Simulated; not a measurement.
The cost of calculations on AlSiN2H

AlSiN2H (SMILES N#[Si][NH][Al]) has 5 atoms, and is taken here as neutral and with spin multiplicity 1. A run at the r²SCAN-D4/def2-SVP level (69 basis functions) finished in 4.2 s, on 1 thread of an AMD EPYC (Zen 3). Every run below took under ten seconds.

Neighbour distances: Si–N 1.56 to 1.72 Å, Al–N 1.83 Å, N–H 1.02 Å. Single points, computed with an electronic-structure code. Hardware for each run: 1 thread of an AMD EPYC (Zen 3).

Method     Basis                    Energy (hartree)  Wall time  Notes
r²SCAN-D4  def2-SVP (69 functions)  −641.57559        4.2 s      no search from other starts
HF         STO-3G (29 functions)    −632.50527        0.65 s

No cost ratio is given, since the runs differ in settings.

The r²SCAN-D4/def2-SVP run was launched with:
    dft run input.yaml --threads 1 --pin off --max-ram 2610MiB --events-out events.jsonl --progress --plain --runs-dir runs

Each time is the wall time of a single run on a shared host, where other jobs can slow it. The program was a development build of December 2026, and later builds may differ in speed. Unless noted, its times include a search for a lower state from other starts. The results hold for the settings shown, and need not be converged.
